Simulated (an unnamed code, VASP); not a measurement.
# How long does HSE06 take for Al3AsN2?

The system is a crystal of composition Al3AsN2. A run at the HSE06 level (6 atoms, 6×6×6 k mesh) finished in 2.9 min in the unnamed code, on 4 threads of an Arm Neoverse V2.

Cell: 6 atoms, space group Imm2, edges of 5.878 Å, angles of 146.8°, 59.1° and 132.5°, 13.54 Å³ per atom. Single points with forces, stress and bands on a path, computed with the unnamed code. Settings: no spin polarisation. Hardware for each run: 4 threads of an Arm Neoverse V2.

| Method | Basis | k mesh | Gap (eV) | Pressure (GPa) | Largest force (eV/Å) | Wall time | Notes |
| --- | --- | --- | --- | --- | --- | --- | --- |
| PBE | PAW, 420 eV | 10×10×10 | none | 3.0 | 0.326 | 12 s | also fields on a grid |
| r²SCAN | PAW, 500 eV | 10×10×10 | none | 0.0 | 0.004 | 19 s |  |
| HSE06 | PAW, 420 eV | 6×6×6 | 0.06 | −0.3 | 0.071 | 2.9 min |  |

No ratio to PBE is drawn for r²SCAN or HSE06, since the runs differ in settings.

Starting cell: 6 atoms, space group Imm2, edges of 5.959 Å, angles of 148.2°, 58.7° and 132.1°, 13.69 Å³ per atom. Relaxation of cell and atoms, run with VASP 6.6.1. Settings: plane waves to 660 eV with PAW (Al, As, N); an 8×8×8 k mesh; no spin polarisation; r²SCAN. Result: relaxed volume 13.38 Å³/atom, no gap.

The HSE06 run was launched with `dft run input.yaml --threads 4 --pin off --max-ram 6451MiB --backend cpu --events-out ev --progress --plain --runs-dir out`.

Each time is the wall time of a single run on a host shared with other jobs, which makes it rough. The unnamed code was a development build of December 2026, and later builds may differ in speed. Gaps are read on the k mesh, which can miss the band edges. The results hold for the settings shown, and need not be converged.
